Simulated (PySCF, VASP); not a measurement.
# SiBrCl3: results and run times by method

The system is SiBrCl3 in a periodic box. A run at the G₀W₀@PBE0 level (5 atoms, 1×1×1 k mesh) took 60 s in PySCF, on 2 threads of an Intel Xeon at 2.5 GHz (Skylake/Cascade Lake), building on an earlier run.

Cell: 5 atoms, edges of 12.000, 13.000 and 13.000 Å, angles of 90°. Single points, run with PySCF 2.14.0. Settings: Gaussian basis def2-svp (all-electron); a 1×1×1 k mesh; no spin polarisation; integrals read from an earlier run. Hardware for each run: 2 threads of an Intel Xeon at 2.5 GHz (Skylake/Cascade Lake).

| Method | Gap (eV) | Correlation energy (eV/atom) | Wall time | Notes |
| --- | --- | --- | --- | --- |
| RPA@PBE | – | −5.856 | 92 s | 29 frozen bands; time includes a second solve with a finite-size correction |
| G₀W₀@PBE0 | 12.73 | – | 60 s | 29 frozen bands |

No cost ratio is given, because of a start from an earlier run. The 12.73 eV of G₀W₀@PBE0 is a quasiparticle gap; its starting point has 8.38 eV.

Cell: 5 atoms, edges of 12.000, 13.000 and 13.000 Å, angles of 90°. Its atoms' positions may differ from those above. Single point with forces, computed with VASP 6.6.1. Settings: plane waves to 340 eV with PAW (Br, Cl, Si); a 1×1×1 k mesh; no spin polarisation. PBE result: gap 5.67 eV, largest force 0.434 eV/Å.

The G₀W₀@PBE0 run was launched with `OMP_NUM_THREADS=2 python -u run.py > log`.

Each time is the wall time of a single run on a host shared with other jobs, which makes it rough. Gaps lie between the cell's highest filled and lowest empty level on the k mesh. The results hold for the settings shown, and need not be converged.
